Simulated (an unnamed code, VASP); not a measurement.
What r²SCAN cost for Mo22

The system is an interface cell of composition Mo22. A relaxation of the atoms and part of the cell at the r²SCAN+rVV10 level (22 atoms, 14×6×4 k mesh) finished in 15 min in the unnamed code, on 4 threads of an Intel Xeon 6975P-C (Granite Rapids).

Starting cell: 22 atoms, edges of 3.143, 7.029 and 16.024 Å, angles of 90°. Relaxation of the atoms and part of the cell, computed with the unnamed code. Further output: fields on a grid. Settings: plane waves to 500 eV with PAW (an earlier set); a 14×6×4 k mesh; no spin polarisation. r²SCAN+rVV10 took 15 min on 4 threads of an Intel Xeon 6975P-C (Granite Rapids). Result: no gap.

Another structure of this composition: 22 atoms, edges of 3.111, 6.957 and 15.855 Å, angles of 90°. Single point with forces and stress, computed with VASP 6.6.1. Settings: plane waves to 400 eV with PAW (Mo_sv); a 12×6×4 k mesh; no spin polarisation; LDA. Result: no gap, largest force 0.031 eV/Å.

The r²SCAN+rVV10 run was launched with:
    dft run input.yaml --threads 4 --pin off --max-ram 12288MiB --backend cpu --events-out ev --progress --plain --runs-dir out

Times are wall-clock times, each measured once on a shared host, where other jobs can slow it. The times of the unnamed code are those of a development build of December 2026. The results hold for the settings shown, and need not be converged.
